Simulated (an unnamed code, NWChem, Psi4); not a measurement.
# What PBE and CCSD(T) cost for C2F2

C2F2 (SMILES FC#CF) has 4 atoms, and is taken here as neutral and with spin multiplicity 1.

Neighbour distances at the start: C–F 1.28 Å, C–C 1.18 Å. Geometry optimisations, run with the unnamed code.

| Method | Basis | Energy (hartree) | Correlation energy (hartree) | Wall time | Hardware | Notes |
| --- | --- | --- | --- | --- | --- | --- |
| PBE-D4 | def2-TZVPP (124 functions) | −275.59504 | – | 11 s | 2 threads, Intel Xeon at 2.5 GHz (Skylake/Cascade Lake) |  |
| r²SCAN-D4 | def2-TZVPP (124 functions) | −275.73872 | – | 16 s | 2 threads, Intel Xeon at 2.5 GHz (Skylake/Cascade Lake) |  |
| B3LYP-D4 | def2-TZVPP (124 functions) | −275.87247 | – | 14 s | 2 threads, Intel Xeon at 2.5 GHz (Skylake/Cascade Lake) |  |
| B2PLYP | def2-TZVPP (124 functions) | −275.70121 | – | 44 s | 2 threads, Intel Xeon at 2.5 GHz (Skylake/Cascade Lake) | 4 frozen orbitals |
| MP2 | def2-TZVPP (124 functions) | −275.36695 | −0.78641 | 10 s | 2 threads, Arm Neoverse V1 | 4 frozen orbitals |
| CCSD(T) | cc-pV(T+d)Z | −275.39160 | −0.82575 | 2.4 min | 4 threads, Arm Neoverse V1 | 4 frozen orbitals |

No ratio to PBE-D4/def2-TZVPP is drawn for the higher levels, because of different hardware or settings or possibly different numbers of steps.

Another geometry was used too. Neighbour distances: C–F 1.28 Å, C–C 1.20 Å. Single points, run with the unnamed code. Settings: aug-pcseg-1 (92 functions). Each run used 1 thread of an Intel Xeon at 2.7 GHz.

| Method | Energy (hartree) | Correlation energy (hartree) | Wall time | Notes |
| --- | --- | --- | --- | --- |
| PBE-D3(BJ) | −275.43282 | – | 1.7 s |  |
| HF | −274.38530 | – | 0.91 s |  |
| RPA@PBE | −275.26935 | −0.92303 | 3.9 s | 4 frozen orbitals |

On like hardware and at like settings, RPA@PBE took about 2.3 times as long as PBE-D3(BJ).

Neighbour distances: C–F 1.28 Å, C–C 1.18 Å. Single points, run with Psi4 1.11. Settings: cc-pVTZ (120 functions).

| Method | Energy (hartree) | Correlation energy (hartree) | HOMO–LUMO gap (eV) | Notes |
| --- | --- | --- | --- | --- |
| PBE | −275.57788 | – | 6.53 | also forces |
| r²SCAN | −275.72503 | – | 7.13 | also forces |
| HF | −274.56794 | – | 17.07 |  |
| PBE0 | −275.57214 | – | 9.31 | also forces |
| B2PLYP | −275.68782 | – | – | 4 frozen orbitals; density fitting for correlation |
| MP2 | −275.35730 | −0.78936 | – | 4 frozen orbitals |
| MP3 | −275.35455 | −0.78661 | – | 4 frozen orbitals |
| CCSD | −275.35982 | −0.79188 | – | 4 frozen orbitals |

MP2 gives 100 % of the correlation energy of CCSD.

The geometry is the same as just above. Single points, computed with NWChem 7.3.0. Settings: cc-pVTZ (120 functions).

| Method | Energy (hartree) | Correlation energy (hartree) | HOMO–LUMO gap (eV) | Notes |
| --- | --- | --- | --- | --- |
| PBE | −275.57788 | – | 6.53 | also forces |
| r²SCAN | −275.72503 | – | 7.14 | also forces |
| HF | −274.56794 | – | 17.07 | also forces |
| PBE0 | −275.57214 | – | 9.31 | also forces |
| B2PLYP | −275.68782 | – | – | 4 frozen orbitals |
| MP2 | −275.35730 | −0.78936 | – | 4 frozen orbitals; also forces |
| CCSD(T) | −275.39118 | −0.82324 | – | 4 frozen orbitals |

MP2 gives 96 % of the correlation energy of CCSD(T).

The CCSD(T)/cc-pVTZ run was launched with `nwchem job.nw > job.out`.

Times are wall-clock times, each measured once on a host shared with other jobs, which makes it rough. The unnamed code was a development build of December 2026, and later builds may differ in speed. Unless noted, its times include a search for a lower state from other starts. Results belong to these settings; their convergence is not shown here.
